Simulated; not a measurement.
# What PBEsol and HSE06 cost for Ti2Zn14Si16P32

The system is a supercell of composition Ti2Zn14Si16P32. A run at the HSE06 level (64 atoms, 1×1×1 shifted k mesh) took 15 min, on 7 threads of an Arm Neoverse V2.

Starting cell: 64 atoms, edges of 10.705, 10.705 and 10.445 Å, angles of 90°, 18.70 Å³ per atom. Relaxation of the atoms, computed with an electronic-structure code. Further output: populations. Settings: plane waves to 420 eV with PAW; a 1×1×1 shifted k mesh; no spin polarisation; symmetry off. PBEsol took 57 s on 7 threads of an Arm Neoverse V2. Result: gap 0.03 eV.

Cell: 64 atoms, edges of 10.705, 10.705 and 10.445 Å, angles of 90°, 18.70 Å³ per atom. Its atoms' positions may differ from those above. Single point with forces, populations and analysis of states, computed with an electronic-structure code. Settings: plane waves to 420 eV with PAW; a 1×1×1 shifted k mesh; no spin polarisation; symmetry off. HSE06 took 15 min on 7 threads of an Arm Neoverse V2. Result: gap 0.93 eV, largest force 0.640 eV/Å.

The forces show that the atoms are well away from equilibrium.

The HSE06 run was launched with `dft run in.yaml --threads 7 --pin off --max-ram 13300MiB --runs-dir r --events-out ev --progress --plain`.

Times are wall-clock times, each measured once on a host shared with other jobs, which makes it rough. The times of the program are those of a development build of December 2026. Gaps lie between the cell's highest filled and lowest empty level on the k mesh. The results hold for the settings shown, and need not be converged.
